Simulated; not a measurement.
CaSn2Te3 at 2 levels of theory: results, times and hardware

The system is a crystal of composition CaSn2Te3. A run at the r²SCAN level (6 atoms, 8×8×8 k mesh) finished in 36 s, on 2 threads of an Arm Neoverse V2. Every run below took under a minute.

Cell: 6 atoms, space group I4/mmm, edges of 10.129 Å, angles of 154.3°, 154.3° and 36.7°, 32.56 Å³ per atom. Single points with forces, stress and bands on a path, run with an electronic-structure code. Settings: an 8×8×8 k mesh; no spin polarisation. Hardware for each run: 2 threads of an Arm Neoverse V2.

Method  Basis        Gap (eV)  Pressure (GPa)  Largest force (eV/Å)  Wall time
PBE     PAW, 420 eV  0.84      0.6             0.015                 15 s
r²SCAN  PAW, 500 eV  0.97      0.0             0.004                 36 s

No ratio is drawn from the two times, since the runs differ in settings.

The r²SCAN run was launched with:
    dft run input.yaml --threads 2 --pin off --max-ram 3686MiB --backend cpu --events-out ev --progress --plain --runs-dir out

Each time is the wall time of a single run on a shared host, where other jobs can slow it. The times of the program are those of a development build of December 2026. Gaps are read on the k mesh, which can miss the band edges. Results belong to these settings; their convergence is not shown here.
